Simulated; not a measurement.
C3H6Cd at 3 levels of theory: results, times and hardware

C3H6Cd has 10 atoms, and is taken here as neutral and with spin multiplicity 3, which need not be its ground state. A run at the PBE0-D4/def2-TZVP level (169 basis functions) needed 3.7 s, on 4 threads of an Arm Neoverse V1.

Neighbour distances: Cd–C 2.11 to 2.12 Å, C–C 1.35 Å, C–H 1.11 Å. Single points, run with an electronic-structure code. Settings: def2-TZVP (169 functions); unrestricted; no search from other starts; core potential. Each one ran with 4 threads of an Arm Neoverse V1.

Method     Energy (hartree)  Wall time  Notes
PBE-D4     −285.37629        5.5 s      started from an earlier run
r²SCAN-D4  −285.52605        6.5 s      started from an earlier run
PBE0-D4    −285.38614        3.7 s

No ratio to PBE-D4 is drawn for r²SCAN-D4 or PBE0-D4, because of different settings or a start from an earlier run.

The PBE0-D4 run was launched with:
    dft run in.yaml --threads 4 --pin off --events-out ev --progress --plain --max-ram 3916MiB

Each time is the wall time of a single run on a host shared with other jobs, which makes it rough. The program was a development build of December 2026, and later builds may differ in speed. The results hold for the settings shown, and need not be converged.
